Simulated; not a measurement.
# Timings for B4P3: PBE, PBE0 and more

B4P3 has 7 atoms, and is taken here with a charge of −1 and with spin multiplicity 1. A run at the PBE0-D4/def2-TZVPD level (277 basis functions) needed 2.2 s, on 4 threads of an AMD EPYC 9R45 (Zen 5). Every run below took under ten seconds.

Neighbour distances: B–P 1.76 to 1.92 Å, B–B 1.60 to 1.84 Å. Single points, run with an electronic-structure code. Settings: def2-TZVPD (277 functions); no search from other starts. Each one ran with 4 threads of an AMD EPYC 9R45 (Zen 5).

| Method | Energy (hartree) | HOMO–LUMO gap (eV) | Wall time | Notes |
| --- | --- | --- | --- | --- |
| PBE-D4 | −1123.00310 | 1.69 | 1.4 s | started from an earlier run |
| CAM-B3LYP-D4 | −1123.52653 | 5.14 | 2.5 s | started from an earlier run |
| PBE0-D4 | −1123.09184 | 3.14 | 2.2 s |  |

No ratio to PBE-D4 is drawn for CAM-B3LYP-D4 or PBE0-D4, because of different settings or a start from an earlier run.

The PBE0-D4 run was launched with `dft run in.yaml --threads 4 --pin off --events-out ev --progress --plain --max-ram 4787MiB`.

Each time is the wall time of a single run on a shared host, where other jobs can slow it. The times of the program are those of a development build of December 2026. The results hold for the settings shown, and need not be converged.
